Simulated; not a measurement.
C6H19N3OTi: results and run times by method

C6H19N3OTi has 30 atoms, and is taken here as neutral and with spin multiplicity 1. A run at the CCSD(T)/def2-TZVPP level (640 basis functions) needed 3.2 min, on one NVIDIA H100 GPU and 11 threads of an AMD EPYC 7R13 (Zen 3). Every run below took under five minutes.

Neighbour distances include: Ti–O 1.83 Å, Ti–N 1.89 Å, Ti–C 2.83 to 2.87 Å, C–N 1.44 Å. Single points, run with an electronic-structure code. Each one ran with one NVIDIA H100 GPU and 11 threads of an AMD EPYC 7R13 (Zen 3).

Method        Basis                        Energy (hartree)  Correlation energy (hartree)  HOMO–LUMO gap (eV)  Dipole (D)  Wall time  Notes
LDA           def2-TZVPP (640 functions)   −1323.17923       –                             3.26                –           4.3 s
BLYP-D4       def2-TZVPP (640 functions)   −1329.22911       –                             3.31                –           5.5 s
B97M-V        def2-TZVPP (640 functions)   −1329.08486       –                             3.70                –           5.5 s
r²SCAN-D4     def2-TZVPP (640 functions)   −1329.04806       –                             3.64                1.00        5.5 s      also forces
CAM-B3LYP-D4  def2-TZVPP (640 functions)   −1329.14957       –                             7.95                –           4.8 s
HSE06-D4      def2-TZVPP (640 functions)   −1328.54862       –                             4.73                –           4.8 s
PBE0-D4       def2-TZVPP (640 functions)   −1328.58547       –                             5.51                –           4.3 s
PBE-QIDH      def2-TZVPP (640 functions)   −1328.38433       –                             –                   –           6.5 s      15 frozen orbitals
MP2           def2-QZVPP (1233 functions)  −1327.75746       −2.56516                      –                   –           10 s       15 frozen orbitals
RPA@PBE       def2-TZVPP (640 functions)   −1328.85041       −3.87261                      –                   –           7.0 s      15 frozen orbitals
CCSD(T)       def2-TZVPP (640 functions)   −1327.74352       −2.58881                      –                   –           3.2 min    15 frozen orbitals

No ratio to LDA/def2-TZVPP is drawn for the higher levels, because of different settings or a GPU on a shared host.

The CCSD(T)/def2-TZVPP run was launched with:
    dft run in.yaml --threads 11 --pin off --events-out ev --progress --plain --max-ram 174080MiB --backend cuda --devices 0, --max-vram 75GiB

Times are wall-clock times, each measured once on a host shared with other jobs, which makes it rough. The program was a development build of December 2026, and later builds may differ in speed. Unless noted, its times include a search for a lower state from other starts. Results belong to these settings; their convergence is not shown here.
